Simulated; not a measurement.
Bi2H4O5: results and run times by method

Bi2H4O5 has 11 atoms, and is taken here with a charge of +1 and with spin multiplicity 2. A run at the PBE0-D4/def2-TZVP level (279 basis functions) finished in 87 s, on 4 threads of an Arm Neoverse V1. Every run below took under five minutes.

Neighbour distances: Bi–Bi 3.28 Å, Bi–O 2.13 to 2.19 Å, O–H 0.98 Å. Single points, computed with an electronic-structure code. Settings: def2-TZVP (279 functions); unrestricted; no search from other starts; core potential. Each run used 4 threads of an Arm Neoverse V1.

Method   Energy (hartree)  Wall time  Notes
PBE-D4   −807.45225        11 s       started from an earlier run
LC-ωPBE  −807.54546        32 s       started from an earlier run
PBE0-D4  −807.33505        87 s

No ratio to PBE-D4 is drawn for LC-ωPBE or PBE0-D4, because of different settings or a start from an earlier run.

The PBE0-D4 run was launched with:
    dft run in.yaml --threads 4 --pin off --events-out ev --progress --plain --max-ram 4787MiB

Times are wall-clock times, each measured once on a host shared with other jobs, which makes it rough. The times of the program are those of a development build of December 2026. The results hold for the settings shown, and need not be converged.
